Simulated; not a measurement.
# SrZr7O15: results and run times by method

The system is a periodic cell of composition SrZr7O15. A relaxation of cell and atoms at the r²SCAN level (23 atoms, 2×4×4 k mesh) took 1.9 min, on 8 threads of an Intel Xeon 6975P-C (Granite Rapids).

Starting cell: 23 atoms, space group P1, edges of 10.249, 5.182 and 5.308 Å, angles of 90°, 99.6° and 90°, 12.09 Å³ per atom. Relaxations of cell and atoms, run with an electronic-structure code. Settings: a 2×4×4 k mesh; no spin polarisation.

| Method | Basis | Relaxed volume (Å³/atom) | Gap (eV) | Wall time | Hardware |
| --- | --- | --- | --- | --- | --- |
| PBE | PAW (an earlier set), 420 eV | 12.56 | 3.21 | 91 s | 8 threads, Intel Xeon Platinum 8488C (Sapphire Rapids) |
| PBEsol | PAW (an earlier set), 420 eV | 12.15 | 3.13 | 2.0 min | 8 threads, Intel Xeon Platinum 8488C (Sapphire Rapids) |
| r²SCAN | PAW (an earlier set), 500 eV | 12.34 | 3.67 | 1.9 min | 8 threads, Intel Xeon 6975P-C (Granite Rapids) |

No ratio to PBE is drawn for r²SCAN, since the runs differ in hardware and settings.

The r²SCAN run was launched with `dft run input.yaml --threads 8 --pin off --max-ram 24576MiB --backend cpu --events-out ev --progress --plain --runs-dir out`.

Times are wall-clock times, each measured once on a shared host, where other jobs can slow it. The times of the program are those of a development build of December 2026. Gaps are read on the k mesh, which can miss the band edges. The results hold for the settings shown, and need not be converged.
